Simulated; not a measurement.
# NiSi31: results and run times by method

The system is a supercell of composition NiSi31. A run at the HSE06 level (32 atoms, 1×1×1 shifted k mesh) finished in 13 s, on 8 threads of an Intel Xeon 6975P-C (Granite Rapids), building on an earlier run.

Cell: 32 atoms, edges of 9.474 Å, angles of 109.5°, 20.46 Å³ per atom. Single points with forces, computed with an electronic-structure code. Settings: a 1×1×1 shifted k mesh; no spin polarisation. Hardware for each run: 8 threads of an Intel Xeon 6975P-C (Granite Rapids).
- PBE (plane waves to 550 eV with PAW (an earlier set)): 1.8 s; gap 0.42 eV, largest force 0.028 eV/Å
- r²SCAN (plane waves to 500 eV with PAW (an earlier set)): 3.2 s; gap 0.50 eV, largest force 0.065 eV/Å
- HSE06 (plane waves to 420 eV with PAW (an earlier set); started from an earlier run; also populations and analysis of states): 13 s; largest force 0.102 eV/Å

No ratio to PBE is drawn for r²SCAN or HSE06, since the runs differ in settings. At one k point in this cell, the results of HSE06 may be off.

The HSE06 run was launched with `dft run input.yaml --threads 8 --pin off --max-ram 18841MiB --backend cpu --events-out ev --progress --plain --runs-dir out`.

Times are wall-clock times, each measured once on a shared host, where other jobs can slow it. The program was a development build of December 2026, and later builds may differ in speed. Gaps lie between the cell's highest filled and lowest empty level on the k mesh. The 1×1×1 mesh is coarse, and a denser one would cost more. The results hold for the settings shown, and need not be converged.
